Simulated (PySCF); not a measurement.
# The cost of calculations on C3H6O

C3H6O (SMILES [CH2+][CH]OC) has 10 atoms, and is taken here with a charge of +1 and with spin multiplicity 2. A run at the PBE0-D3(BJ)/def2-TZVP level (160 basis functions) needed 7.8 s in PySCF, on 1 thread of an Arm Neoverse V1.

Neighbour distances: C–O 1.27 to 1.44 Å, C–C 1.40 Å, C–H 1.09 to 1.10 Å. Single point, computed with PySCF 2.14.0 (with in-house routines). Settings: def2-TZVP (160 functions); unrestricted; density fitting. ωB97X-D3(BJ) took 8.6 s on 1 thread of an Arm Neoverse V2. Result: energy −192.94584 hartree.

Neighbour distances: C–O 1.27 to 1.44 Å, C–C 1.40 Å, C–H 1.09 to 1.10 Å. Single point, run with PySCF 2.14.0 (with in-house routines). Settings: def2-TZVP (160 functions); unrestricted; density fitting. PBE0-D3(BJ) took 7.8 s on 1 thread of an Arm Neoverse V1. Result: energy −192.65171 hartree.

Times are wall-clock times, each measured once on a host shared with other jobs, which makes it rough. Results belong to these settings; their convergence is not shown here.
